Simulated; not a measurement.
C3H2LiN at 2 levels of theory: results, times and hardware

C3H2LiN has 7 atoms, and is taken here as neutral and with spin multiplicity 1. A run at the r²SCAN-D4/def2-SVP level (75 basis functions) finished in 3.9 s, on 1 thread of an Arm Neoverse N1. Every run below took under ten seconds.

Neighbour distances include: C–N 1.29 to 1.30 Å, C–C 1.22 Å, Li–N 2.40 Å, Li–C 1.97 to 2.49 Å. Single points, computed with an electronic-structure code. Hardware for each run: 1 thread of an Arm Neoverse N1.

Method     Basis                    Energy (hartree)  Wall time  Notes
r²SCAN-D4  def2-SVP (75 functions)  −177.43535        3.9 s      no search from other starts
HF         STO-3G (27 functions)    −174.28557        0.24 s

No cost ratio is given, since the runs differ in settings.

The r²SCAN-D4/def2-SVP run was launched with:
    dft run input.yaml --threads 1 --pin off --max-ram 2610MiB --events-out events.jsonl --progress --plain --runs-dir runs

Each time is the wall time of a single run on a host shared with other jobs, which makes it rough. The times of the program are those of a development build of December 2026. Unless noted, its times include a search for a lower state from other starts. Results belong to these settings; their convergence is not shown here.
